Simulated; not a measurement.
# Timings for C12H24Br3CrO3: PBE, RPA@PBE and more

C12H24Br3CrO3 has 43 atoms, and is taken here as neutral and with spin multiplicity 4, which need not be its ground state. A run at the RPA@PBE/def2-SVP level (457 basis functions) finished in 13 s, on one NVIDIA H100 GPU and 2 threads of an AMD EPYC 7R13 (Zen 3), building on an earlier run. Every run below took under a minute.

Neighbour distances include: Cr–Br 2.42 to 2.49 Å, Cr–O 2.06 to 2.13 Å, C–O 1.45 to 1.47 Å, C–C 1.52 to 1.53 Å. Single points, computed with an electronic-structure code. Settings: unrestricted; no search from other starts. Each one ran with one NVIDIA H100 GPU and 2 threads of an AMD EPYC 7R13 (Zen 3).

| Method | Basis | Energy (hartree) | Correlation energy (hartree) | Wall time | Notes |
| --- | --- | --- | --- | --- | --- |
| PBE-D4 | def2-SVP (457 functions) | −9460.72918 | – | 7.0 s | density fitting; started from an earlier run |
| r²SCAN-D4 | def2-TZVP (798 functions) | −9464.36590 | – | 16 s | density fitting; started from an earlier run |
| HF | STO-3G (171 functions) | −9351.24961 | – | 4.3 s |  |
| PBE0-D4 | def2-SVP (457 functions) | −9461.09592 | – | 9.5 s | density fitting; started from an earlier run |
| MP2 | def2-SVP (457 functions) | −9455.36071 | −3.23375 | 13 s | 47 frozen orbitals; started from an earlier run |
| RPA@PBE | def2-SVP (457 functions) | −9457.00794 | −5.13847 | 13 s | 47 frozen orbitals; started from an earlier run |

No ratio to PBE-D4/def2-SVP is drawn for the higher levels, because of different settings or a start from an earlier run.

The RPA@PBE/def2-SVP run was launched with `dft run in.yaml --threads 2 --pin off --events-out ev --progress --plain --max-ram 20480MiB --backend cuda --devices 0, --max-vram 18GiB`.

Each time is the wall time of a single run on a shared host, where other jobs can slow it. Other jobs may have used the GPU too. The program was a development build of December 2026, and later builds may differ in speed. The results hold for the settings shown, and need not be converged.
